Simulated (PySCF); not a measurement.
# InH2SCl3: results and run times by method

InH2SCl3 has 7 atoms, and is taken here as neutral and with spin multiplicity 1. A run at the CCSD(T)/def2-TZVP level (210 basis functions) took 12 min in PySCF, on 2 threads of an Intel Xeon 6975P-C (Granite Rapids).

Neighbour distances: In–Cl 2.30 to 2.63 Å, In–S 2.48 Å, Cl–H 1.47 Å, S–H 1.35 Å. The geometry comes from a search for a transition state. Single points, run with PySCF 2.14.0. Settings: density fitting; core potential. Hardware for each run: 2 threads of an Intel Xeon 6975P-C (Granite Rapids).

| Method | Basis | Energy (hartree) | Correlation energy (hartree) | HOMO–LUMO gap (eV) | Dipole (D) | Wall time | Notes |
| --- | --- | --- | --- | --- | --- | --- | --- |
| PBE-D4 | def2-TZVPP (246 functions) | −1969.61200 | – | 4.21 | 2.41 | 20 s |  |
| SVWN5 | def2-TZVPP (246 functions) | −1964.21607 | – | 4.04 | 2.47 | 15 s |  |
| r²SCAN-D4 | def2-TZVPP (246 functions) | −1970.29711 | – | 4.69 | 2.47 | 28 s |  |
| B3LYP-D4 | def2-TZVPP (246 functions) | −1970.47503 | – | 5.72 | 2.44 | 15 s |  |
| PBE0-D4 | def2-TZVPP (246 functions) | −1969.75186 | – | 6.27 | 2.46 | 13 s |  |
| ωB97M-V | def2-TZVPP (246 functions) | −1970.18993 | – | 10.31 | 2.43 | 74 s |  |
| PBE-QIDH | def2-TZVPP (246 functions) | −1969.20524 | – | – | – | 16 s | 24 frozen orbitals |
| MP2 | def2-TZVPP (246 functions) | −1967.64780 | −1.05060 | – | – | 5.4 s | 24 frozen orbitals |
| CCSD(T) | def2-TZVP (210 functions) | −1967.72921 | −1.13356 | – | – | 12 min | 24 frozen orbitals |

On like hardware and at like settings, ωB97M-V/def2-TZVPP took about 3.8 times as long as PBE-D4/def2-TZVPP, PBE-QIDH/def2-TZVPP about 0.80 times and MP2/def2-TZVPP about 0.27 times. A ratio under one can come from fewer iterations or a quieter host. No ratio to PBE-D4/def2-TZVPP is drawn for CCSD(T)/def2-TZVP, since the runs differ in settings.

The CCSD(T)/def2-TZVP run was launched with `python input.py`.

Each time is the wall time of a single run on a host shared with other jobs, which makes it rough. Results belong to these settings; their convergence is not shown here.
